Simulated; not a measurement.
# Pt4S8 at 3 levels of theory: results, times and hardware

The system is a slab of composition Pt4S8. A relaxation of the atoms and part of the cell at the r²SCAN-D3(BJ) level (12 atoms, 12×12×1 k mesh) needed 1.9 min, on 8 threads of an Intel Xeon Platinum 8488C (Sapphire Rapids).

Starting cell: 12 atoms, edges of 3.572, 3.572 and 53.145 Å, angles of 90°, 90° and 120°. Relaxations of the atoms and part of the cell, run with an electronic-structure code. Settings: a 12×12×1 k mesh; no spin polarisation. Each run used 8 threads of an Intel Xeon Platinum 8488C (Sapphire Rapids).

| Method | Basis | Gap (eV) | Wall time |
| --- | --- | --- | --- |
| LDA | PAW (an earlier set), 420 eV | 0.29 | 43 s |
| PBEsol | PAW (an earlier set), 420 eV | 0.57 | 50 s |
| r²SCAN-D3(BJ) | PAW (an earlier set), 500 eV | 1.03 | 1.9 min |

No ratio to LDA is drawn for r²SCAN-D3(BJ), since the runs differ in settings.

The r²SCAN-D3(BJ) run was launched with `dft run input.yaml --threads 8 --pin off --max-ram 30720MiB --backend cpu --events-out ev --progress --plain --runs-dir out`.

Each time is the wall time of a single run on a shared host, where other jobs can slow it. The times of the program are those of a development build of December 2026. Gaps lie between the cell's highest filled and lowest empty level on the k mesh. Results belong to these settings; their convergence is not shown here.
